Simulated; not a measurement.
# Timings for CH5ClNY: LDA, CCSD(T) and more

CH5ClNY (SMILES [CH3][Y]([NH2])[Cl]) has 9 atoms, and is taken here as neutral and with spin multiplicity 1. A run at the CCSD(T)/def2-TZVPP level (230 basis functions) took 1.7 min, on 4 threads of an Arm Neoverse V2. Every run below took under five minutes.

Neighbour distances include: Y–Cl 2.48 Å, Y–N 2.12 Å, Y–C 2.35 Å, N–H 1.01 Å. Single points, run with an electronic-structure code. Settings: core potential. Hardware for each run: 4 threads of an Arm Neoverse V2.

| Method | Basis | Energy (hartree) | Correlation energy (hartree) | HOMO–LUMO gap (eV) | Dipole (D) | Wall time | Notes |
| --- | --- | --- | --- | --- | --- | --- | --- |
| LDA | def2-TZVPP (230 functions) | −592.11390 | – | 2.87 | – | 1.0 s |  |
| revPBE-D4 | def2-TZVPP (230 functions) | −594.49664 | – | 3.00 | – | 1.6 s |  |
| B97M-V | def2-TZVPP (230 functions) | −594.45173 | – | 3.36 | – | 8.5 s |  |
| r²SCAN-D4 | def2-TZVPP (230 functions) | −594.49661 | – | 3.59 | 2.81 | 4.1 s | also forces |
| BHLYP-D4 | def2-TZVPP (230 functions) | −594.44092 | – | 6.66 | – | 2.3 s |  |
| HSE06-D4 | def2-TZVPP (230 functions) | −594.27671 | – | 4.19 | – | 2.4 s |  |
| PBE0-D4 | def2-TZVPP (230 functions) | −594.29162 | – | 4.96 | – | 2.3 s |  |
| PBE-QIDH | def2-TZVPP (230 functions) | −594.13917 | – | – | – | 4.0 s | 7 frozen orbitals |
| MP2 | def2-QZVPP (415 functions) | −593.76301 | −0.94357 | – | – | 11 s | 7 frozen orbitals |
| RPA@PBE | def2-TZVPP (230 functions) | −594.11217 | −1.36238 | – | – | 4.2 s | 7 frozen orbitals |
| CCSD(T) | def2-TZVPP (230 functions) | −593.72066 | −0.92163 | – | – | 1.7 min | 7 frozen orbitals |

On like hardware and at like settings, PBE-QIDH/def2-TZVPP took about 4.0 times as long as LDA/def2-TZVPP, RPA@PBE/def2-TZVPP about 4.2 times and CCSD(T)/def2-TZVPP about 100 times. No ratio to LDA/def2-TZVPP is drawn for r²SCAN-D4/def2-TZVPP or MP2/def2-QZVPP, since the runs differ in settings.

The CCSD(T)/def2-TZVPP run was launched with `dft run in.yaml --threads 4 --pin off --events-out ev --progress --plain --max-ram 10444MiB`.

Each time is the wall time of a single run on a host shared with other jobs, which makes it rough. The times of the program are those of a development build of December 2026. Unless noted, its times include a search for a lower state from other starts. Results belong to these settings; their convergence is not shown here.
